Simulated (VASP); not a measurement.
# Li3Rh at 2 levels of theory: results, times and hardware

The system is a crystal of composition Li3Rh. A relaxation of cell and atoms at the r²SCAN level (8 atoms, 5×5×5 k mesh) needed 14 min in VASP, with 1 MPI rank on an Intel Xeon Platinum 8488C (Sapphire Rapids).

Starting cell: 8 atoms, space group P6_3/mmc, edges of 5.294, 5.294 and 4.437 Å, angles of 90°, 90° and 120°, 13.46 Å³ per atom. Relaxations of cell and atoms, run with VASP 6.6.1. Settings: plane waves to 600 eV with PAW (Li_sv, Rh_pv); no spin polarisation.

| Method | k mesh | Relaxed volume (Å³/atom) | Gap (eV) | Wall time | Hardware |
| --- | --- | --- | --- | --- | --- |
| LDA | 9×9×9 | 12.51 | none | 12 min | 1 MPI rank, Intel Xeon |
| r²SCAN | 5×5×5 | 13.52 | none | 14 min | 1 MPI rank, Intel Xeon Platinum 8488C (Sapphire Rapids) |

No ratio is drawn from the two times, since the runs differ in hardware and settings. The time of r²SCAN includes a first step with PBE, which took 33 s.

Each step of the r²SCAN run was launched with `mpirun -np 1 vasp_std > vasp.out`.

Times are wall-clock times, each measured once on a host shared with other jobs, which makes it rough. Results belong to these settings; their convergence is not shown here.
